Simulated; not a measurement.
# Timings for AlHSe: PBE, CCSDTQ and more

AlHSe has 3 atoms, and is taken here with a charge of +1 and with spin multiplicity 2. A run at the CCSDTQ/cc-pVDZ level (50 basis functions) finished in 2.4 min, on one NVIDIA H100 GPU and 2 threads of an AMD EPYC 7R13 (Zen 3).

Neighbour distances: Al–Se 2.35 Å, Al–H 1.61 Å. Single points, computed with an electronic-structure code. Settings: cc-pVDZ (50 functions); unrestricted.

| Method | Energy (hartree) | Correlation energy (hartree) | Wall time | Hardware | Notes |
| --- | --- | --- | --- | --- | --- |
| PBE | −2643.72163 | – | 10 s | 1 thread, AMD EPYC 7R13 (Zen 3) |  |
| r²SCAN | −2644.17614 | – | 25 s | 1 thread, AMD EPYC 7R13 (Zen 3) |  |
| HF | −2642.02187 | – | 6.0 s | 1 thread, AMD EPYC 7R13 (Zen 3) |  |
| B3LYP | −2644.27599 | – | 8.5 s | 1 thread, AMD EPYC 7R13 (Zen 3) |  |
| PBE0 | −2643.81873 | – | 3.9 s | 1 thread, AMD EPYC 7R13 (Zen 3) |  |
| ωB97M-V | −2644.06885 | – | 15 s | 1 thread, AMD EPYC 7R13 (Zen 3) |  |
| B2PLYP | −2643.67612 | – | 9.5 s | 1 thread, AMD EPYC 7R13 (Zen 3) | 19 frozen orbitals |
| RPA@PBE | −2642.27292 | −0.27850 | 12 s | 1 thread, AMD EPYC 7R13 (Zen 3) | 19 frozen orbitals |
| CCSD(T) | −2642.18961 | −0.16895 | 21 s | 1 thread, AMD EPYC 7R13 (Zen 3) | 19 frozen orbitals |
| CCSDT(Q) | −2642.19146 | −0.17080 | 42 s | 1 thread, AMD EPYC 7R13 (Zen 3) | 19 frozen orbitals |
| CCSDTQ | −2642.19139 | −0.17073 | 2.4 min | 1 × NVIDIA H100 + 2 threads, AMD EPYC 7R13 (Zen 3) | 19 frozen orbitals |

No ratio to PBE is drawn for the higher levels, because of different hardware or searches for a lower state. Some correlated runs don't start from the lowest Hartree–Fock determinant. ⟨S²⟩ of the unrestricted determinant reaches 1.25, against 0.75 for a pure spin state. CCSDTQ lies 1.78 millihartree below CCSD(T).

The CCSDTQ run was launched with `dft run in.yaml --threads 2 --pin off --events-out ev --progress --plain --max-ram 16896MiB --backend cuda --devices 0, --max-vram 18GiB`.

Each time is the wall time of a single run on a shared host, where other jobs can slow it. Other jobs may have used the GPU too. The program was a development build of December 2026, and later builds may differ in speed. Unless noted, its times include a search for a lower state from other starts. Results belong to these settings; their convergence is not shown here.
